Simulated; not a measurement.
ZrB at 11 levels of theory: results, times and hardware

ZrB has 2 atoms, and is taken here with a charge of +1 and with spin multiplicity 3, which need not be its ground state. A run at the B2PLYP/def2-QZVPP level (138 basis functions) took 41 s, on one NVIDIA H100 GPU and 2 threads of an AMD EPYC 7R13 (Zen 3).

Neighbour distances: Zr–B 2.04 Å. Single points, run with an electronic-structure code. Settings: core potential.

Method   Basis                       Energy (hartree)  Correlation energy (hartree)  Wall time  Hardware                                            Notes
BLYP     def2-QZVPP (138 functions)  −71.38238         –                             16 s       1 × NVIDIA H100 + 2 threads, AMD EPYC 7R13 (Zen 3)  unrestricted
PBE      def2-QZVPP (138 functions)  −71.38699         –                             14 s       1 × NVIDIA H100 + 2 threads, AMD EPYC 7R13 (Zen 3)  unrestricted
B97M-V   def2-QZVPP (138 functions)  −71.43149         –                             56 s       1 × NVIDIA H100 + 2 threads, AMD EPYC 7R13 (Zen 3)  unrestricted
r²SCAN   def2-QZVPP (138 functions)  −71.42123         –                             73 s       1 × NVIDIA H100 + 2 threads, AMD EPYC 7R13 (Zen 3)  unrestricted
HF       def2-QZVPP (138 functions)  −70.80499         –                             37 s       1 thread, AMD EPYC 7R13 (Zen 3)                     unrestricted
B3LYP    def2-QZVPP (138 functions)  −71.42928         –                             19 s       1 × NVIDIA H100 + 2 threads, AMD EPYC 7R13 (Zen 3)  unrestricted
PBE0     def2-QZVPP (138 functions)  −71.36558         –                             19 s       1 × NVIDIA H100 + 2 threads, AMD EPYC 7R13 (Zen 3)  unrestricted
ωB97M-V  def2-QZVPP (138 functions)  −71.31525         –                             11 s       1 × NVIDIA H100 + 2 threads, AMD EPYC 7R13 (Zen 3)  unrestricted
B2PLYP   def2-QZVPP (138 functions)  −71.22290         –                             41 s       1 × NVIDIA H100 + 2 threads, AMD EPYC 7R13 (Zen 3)  5 frozen orbitals; unrestricted
RPA@PBE  def2-SVP (45 functions)     −70.95890         −0.24422                      22 s       1 thread, AMD EPYC 7R13 (Zen 3)                     5 frozen orbitals; unrestricted
full CI  def2-SVP (45 functions)     −70.88632         –                             8.0 s      1 × NVIDIA H100 + 5 threads, AMD EPYC 7R13 (Zen 3)  5 frozen orbitals; restricted open-shell

No ratio to PBE/def2-QZVPP is drawn for the higher levels, because of different hardware or settings or searches for a lower state. ⟨S²⟩ of the unrestricted determinant reaches 3.06, against 2.00 for a pure spin state. A busy host probably lengthened the run of PBE0/def2-QZVPP.

The B2PLYP/def2-QZVPP run was launched with:
    dft run in.yaml --threads 2 --pin off --events-out ev --progress --plain --max-ram 24576MiB --backend cuda --devices 0, --max-vram 18GiB

Each time is the wall time of a single run on a host shared with other jobs, which makes it rough. Other jobs may have used the GPU too. The program was a development build of December 2026, and later builds may differ in speed. Unless noted, its times include a search for a lower state from other starts. The results hold for the settings shown, and need not be converged.
